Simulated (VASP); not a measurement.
# The cost of calculations on RuAs

The system is a crystal of composition RuAs. A run at the r²SCAN level (2 atoms, 5×5×5 shifted k mesh) needed 26 s in VASP, with 1 MPI rank on an AMD EPYC 9R14 (Zen 4). Every run below took under five minutes.

Starting cell: 2 atoms, space group Pm-3m, edges of 2.914 Å, angles of 90°, 12.38 Å³ per atom. Relaxation of cell and atoms, computed with VASP 6.6.1. Settings: plane waves to 600 eV with PAW (As, Ru_pv); a 14×14×14 k mesh; no spin polarisation. PBEsol took 92 s with 1 MPI rank on an Intel Xeon Platinum 8259CL (Cascade Lake). Result: relaxed volume 14.08 Å³/atom, no gap.

Another cell: 2 atoms, space group Pm-3m, edges of 3.308 Å, angles of 90°, 18.11 Å³ per atom. Single point, run with VASP 6.6.1. Settings: plane waves to 520 eV with PAW (As, Ru_pv); a 5×5×5 shifted k mesh; no spin polarisation. r²SCAN took 26 s with 1 MPI rank on an AMD EPYC 9R14 (Zen 4). Result: no gap, pressure −27.0 GPa.

The time of r²SCAN includes a first step with PBE, which took 5.5 s.

Each step of the r²SCAN run was launched with `mpirun -np 1 vasp_std > vasp.out`.

Each time is the wall time of a single run on a shared host, where other jobs can slow it. The results hold for the settings shown, and need not be converged.
